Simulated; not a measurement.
# What r²SCAN and CCSD(T) cost for SnSiH4OCl

SnSiH4OCl (SMILES O[SiH2][SnH][Cl]) has 8 atoms, and is taken here as neutral and with spin multiplicity 2. A run at the CCSD(T)/def2-SVP level (96 basis functions) needed 18 s, on 2 threads of an Intel Xeon Platinum 8375C (Ice Lake). Every run below took under a minute.

Neighbour distances include: Sn–Cl 2.42 Å, Sn–Si 2.62 Å, Si–O 1.66 Å, Sn–H 1.74 Å. Single points, computed with an electronic-structure code. Settings: unrestricted; core potential. Hardware for each run: 2 threads of an Intel Xeon Platinum 8375C (Ice Lake).
- MP2 (def2-TZVPP, 221 functions; 15 frozen orbitals): 7.2 s; energy −1039.96797 hartree, correlation energy −0.85905 hartree
- CCSD(T) (def2-SVP, 96 functions; 15 frozen orbitals): 18 s; energy −1039.30605 hartree, correlation energy −0.56979 hartree

No cost ratio is given, since the runs differ in settings.

Another geometry was used too. Neighbour distances include: Sn–Cl 2.41 Å, Sn–Si 2.79 Å, Si–O 1.60 Å, Sn–H 1.85 Å. Single point, run with an electronic-structure code. Settings: def2-SVP (96 functions); unrestricted; no search from other starts; core potential. r²SCAN-D4 took 2.7 s on 2 threads of an Intel Xeon Platinum 8375C (Ice Lake). Result: energy −1041.35275 hartree.

The CCSD(T)/def2-SVP run was launched with `dft run input.yaml --threads 2 --pin off --max-ram 4350MiB --events-out events.jsonl --progress --plain --runs-dir runs`.

Times are wall-clock times, each measured once on a host shared with other jobs, which makes it rough. The program was a development build of December 2026, and later builds may differ in speed. Unless noted, its times include a search for a lower state from other starts. Results belong to these settings; their convergence is not shown here.
